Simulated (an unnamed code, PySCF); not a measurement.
# C5H9BClN at 4 levels of theory: results, times and hardware

C5H9BClN (SMILES C=C(Cl)C1BNCC1) has 17 atoms, and is taken here as neutral and with spin multiplicity 1. A run at the CCSD(T)/def2-SVP level (161 basis functions) finished in 84 s in the unnamed code, on 2 threads of an Intel Xeon at 2.7 GHz.

Neighbour distances include: C–Cl 1.77 Å, C–N 1.47 Å, C–C 1.34 to 1.56 Å, B–N 1.40 Å. Single points, run with the unnamed code. Each one ran with 2 threads of an Intel Xeon at 2.7 GHz.

| Method | Basis | Energy (hartree) | Correlation energy (hartree) | Wall time | Notes |
| --- | --- | --- | --- | --- | --- |
| MP2 | def2-TZVPP (385 functions) | −734.66681 | −1.32575 | 35 s | 12 frozen orbitals |
| CCSD(T) | def2-SVP (161 functions) | −734.06986 | −1.18420 | 84 s | 12 frozen orbitals |

No ratio is drawn from the two times, since the runs differ in settings.

Another geometry was used too. Neighbour distances include: C–Cl 1.74 Å, C–N 1.45 Å, C–C 1.32 to 1.55 Å, B–N 1.37 Å. NMR calculation with field gradients, run with PySCF 2.14.0 (with in-house routines). Settings: pcSseg-1 (188 functions); density fitting; PBE0 on 1 thread of an Arm Neoverse V1. Result: mean C shielding 105.2 ppm, mean H shielding 27.93 ppm, HOMO–LUMO gap 6.91 eV.

Another geometry was used too. Neighbour distances include: C–Cl 1.74 Å, C–N 1.45 Å, C–C 1.32 to 1.54 Å, B–N 1.37 Å. Single point, run with the unnamed code. Settings: def2-SVP (161 functions); no search from other starts. r²SCAN-D4 took 3.6 s on 2 threads of an Intel Xeon at 2.7 GHz. Result: energy −735.23124 hartree.

The CCSD(T)/def2-SVP run was launched with `dft run input.yaml --threads 2 --pin off --max-ram 5220MiB --events-out events.jsonl --progress --plain --runs-dir runs`.

Times are wall-clock times, each measured once on a host shared with other jobs, which makes it rough. The times of the unnamed code are those of a development build of December 2026. Unless noted, its times include a search for a lower state from other starts. Results belong to these settings; their convergence is not shown here.
